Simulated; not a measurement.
What PBE and CCSD(T) cost for CH2N

CH2N has 4 atoms, and is taken here with a charge of −1 and with spin multiplicity 1. A run at the CCSD(T)/def2-TZVPPD level (108 basis functions) took 3.0 s, on 2 threads of an Arm Neoverse V1. Every run below took under ten seconds.

Neighbour distances: C–N 1.17 Å, H–H 0.76 Å. No bond of normal length joins CN and H2, which come within 2.33 Å. Single points, computed with an electronic-structure code. Settings: def2-TZVPPD (108 functions). Each run used 2 threads of an Arm Neoverse V1.

Method     Energy (hartree)  Correlation energy (hartree)  HOMO–LUMO gap (eV)  Wall time  Notes
PBE-D4     −93.95148         –                             –                   0.50 s
r²SCAN-D4  −94.01104         –                             –                   1.2 s
B3LYP-D4   −94.08232         –                             –                   0.65 s
PBE0-D4    −93.94992         –                             6.88                0.56 s
ωB97M-V    −94.03731         –                             –                   2.1 s
CCSD(T)    −93.88515         −0.40560                      –                   3.0 s      2 frozen orbitals

With matching settings and hardware, ωB97M-V took about 1.8 times as long as r²SCAN-D4, and CCSD(T) about 2.6 times. No ratio to r²SCAN-D4 is drawn for B3LYP-D4 or PBE0-D4, because of a very short run.

The CCSD(T) run was launched with:
    dft run in.yaml --threads 2 --pin off --events-out ev --progress --plain --max-ram 4352MiB

Each time is the wall time of a single run on a shared host, where other jobs can slow it. The times of the program are those of a development build of December 2026. Unless noted, its times include a search for a lower state from other starts. Results belong to these settings; their convergence is not shown here.
